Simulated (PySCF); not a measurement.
# C3H8O3S at 2 levels of theory: results, times and hardware

C3H8O3S (SMILES CCS(=O)(=O)OC) has 15 atoms, and is taken here as neutral and with spin multiplicity 1. A TDDFT calculation at the PBE0/def2-SVPD level (220 basis functions) took 35 s in PySCF, on 1 thread of an Intel Xeon Platinum 8488C (Sapphire Rapids). Every run below took under a minute.

Neighbour distances include: S–O 1.42 to 1.61 Å, C–S 1.81 Å, C–O 1.41 Å, C–C 1.51 Å. TDDFT calculations with polarisability, computed with PySCF 2.14.0 (with in-house routines). Settings: def2-SVPD (220 functions); density fitting. Each run used 1 thread of an Intel Xeon Platinum 8488C (Sapphire Rapids).

| Method | Lowest singlet excitation (eV) | HOMO–LUMO gap (eV) | Wall time | Notes |
| --- | --- | --- | --- | --- |
| KT3 | 7.26 | 7.20 | 22 s | 1 singlet and 2 triplets; continuum solvent, chloroform |
| PBE0 | 8.19 | 9.27 | 35 s | 6 singlets and 2 triplets |

No ratio is drawn from the two times, since the runs differ in settings.

Times are wall-clock times, each measured once on a host shared with other jobs, which makes it rough. The results hold for the settings shown, and need not be converged.
